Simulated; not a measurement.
# Timings for C3H7GaO2: HF and r²SCAN

C3H7GaO2 has 13 atoms, and is taken here as neutral and with spin multiplicity 1. A run at the r²SCAN-D4/def2-SVP level (137 basis functions) finished in 4.8 s, on 2 threads of an Intel Xeon at 2.5 GHz (Skylake/Cascade Lake). Every run below took under ten seconds.

Neighbour distances include: Ga–O 1.73 to 2.20 Å, Ga–C 2.03 to 2.44 Å, C–O 1.25 Å, C–C 1.43 Å. Single points, run with an electronic-structure code. Hardware for each run: 2 threads of an Intel Xeon at 2.5 GHz (Skylake/Cascade Lake).

| Method | Basis | Energy (hartree) | HOMO–LUMO gap (eV) | Wall time | Notes |
| --- | --- | --- | --- | --- | --- |
| r²SCAN-D4 | def2-SVP (137 functions) | −2193.25086 | 4.08 | 4.8 s | no search from other starts |
| HF | STO-3G (50 functions) | −2164.82558 | – | 1.1 s |  |

No ratio is drawn from the two times, since the runs differ in settings.

The r²SCAN-D4/def2-SVP run was launched with `dft run input.yaml --threads 2 --pin off --max-ram 5220MiB --events-out events.jsonl --progress --plain --runs-dir runs`.

Each time is the wall time of a single run on a host shared with other jobs, which makes it rough. The times of the program are those of a development build of December 2026. Unless noted, its times include a search for a lower state from other starts. Results belong to these settings; their convergence is not shown here.
